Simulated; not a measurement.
C3H9N6Tb: results and run times by method

C3H9N6Tb has 19 atoms, and is taken here with a charge of +1 and with spin multiplicity 8, which need not be its ground state. A run at the PBE0-D4/def2-TZVP level (426 basis functions) finished in 4.9 min, on 4 threads of an Arm Neoverse V1, building on an earlier run. Every run below took under ten minutes.

Neighbour distances include: Tb–N 2.37 Å, Tb–C 2.76 Å, C–N 1.33 Å, N–H 1.01 Å. Single points, computed with an electronic-structure code. Settings: def2-TZVP (426 functions); unrestricted; no search from other starts; core potential; started from an earlier run. Each one ran with 4 threads of an Arm Neoverse V1.

Method   Energy (hartree)  Wall time
BLYP-D4  −1271.81270       56 s
PBE-D4   −1271.49313       47 s
PBE0-D4  −1271.32965       4.9 min

No ratio to PBE-D4 is drawn for PBE0-D4, because of a start from an earlier run.

The PBE0-D4 run was launched with:
    dft run in.yaml --threads 4 --pin off --events-out ev --progress --plain --max-ram 6963MiB

Each time is the wall time of a single run on a host shared with other jobs, which makes it rough. The times of the program are those of a development build of December 2026. Results belong to these settings; their convergence is not shown here.
